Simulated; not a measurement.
# C4H11In at 11 levels of theory: results, times and hardware

C4H11In (SMILES C[C](C)(C)[InH2]) has 16 atoms, and is taken here as neutral and with spin multiplicity 1. A run at the CCSD(T)/def2-SVP level (137 basis functions) took 29 s, on 4 threads of an Arm Neoverse V1.

Neighbour distances: In–C 2.19 Å, C–C 1.52 Å, In–H 1.73 to 1.74 Å, C–H 1.09 to 1.10 Å. Single points, run with an electronic-structure code. Settings: core potential. Each run used 4 threads of an Arm Neoverse V1.

| Method | Basis | Energy (hartree) | Correlation energy (hartree) | HOMO–LUMO gap (eV) | Dipole (D) | Wall time | Notes |
| --- | --- | --- | --- | --- | --- | --- | --- |
| LDA | def2-TZVPP (328 functions) | −347.35143 | – | 3.07 | – | 2.6 s |  |
| BLYP-D4 | def2-TZVPP (328 functions) | −349.07621 | – | 3.14 | – | 5.5 s |  |
| B97M-V | def2-TZVPP (328 functions) | −349.21463 | – | 3.44 | – | 19 s |  |
| r²SCAN-D4 | def2-TZVPP (328 functions) | −349.17253 | – | 3.67 | 0.81 | 11 s | also forces |
| HSE06-D4 | def2-TZVPP (328 functions) | −348.99819 | – | 4.25 | – | 7.0 s |  |
| PBE0-D4 | def2-TZVPP (328 functions) | −349.01109 | – | 5.00 | – | 6.5 s |  |
| r²SCAN0-D4 | def2-TZVPP (328 functions) | −349.12823 | – | 5.28 | – | 11 s |  |
| PBE-QIDH | def2-TZVPP (328 functions) | −348.77787 | – | – | – | 14 s | 8 frozen orbitals |
| MP2 | def2-TZVPP (328 functions) | −348.11523 | −1.01617 | – | – | 8.5 s | 8 frozen orbitals |
| RPA@PBE | def2-TZVPP (328 functions) | −348.69640 | −1.65780 | – | – | 16 s | 8 frozen orbitals |
| CCSD(T) | def2-SVP (137 functions) | −347.70024 | −0.77796 | – | – | 29 s | 8 frozen orbitals |

On like hardware and at like settings, PBE-QIDH/def2-TZVPP took about 5.2 times as long as LDA/def2-TZVPP, MP2/def2-TZVPP about 3.3 times and RPA@PBE/def2-TZVPP about 6.1 times. No ratio to LDA/def2-TZVPP is drawn for r²SCAN-D4/def2-TZVPP or CCSD(T)/def2-SVP, since the runs differ in settings.

The CCSD(T)/def2-SVP run was launched with `dft run in.yaml --threads 4 --pin off --events-out ev --progress --plain --max-ram 11315MiB`.

Times are wall-clock times, each measured once on a shared host, where other jobs can slow it. The program was a development build of December 2026, and later builds may differ in speed. Unless noted, its times include a search for a lower state from other starts. The results hold for the settings shown, and need not be converged.
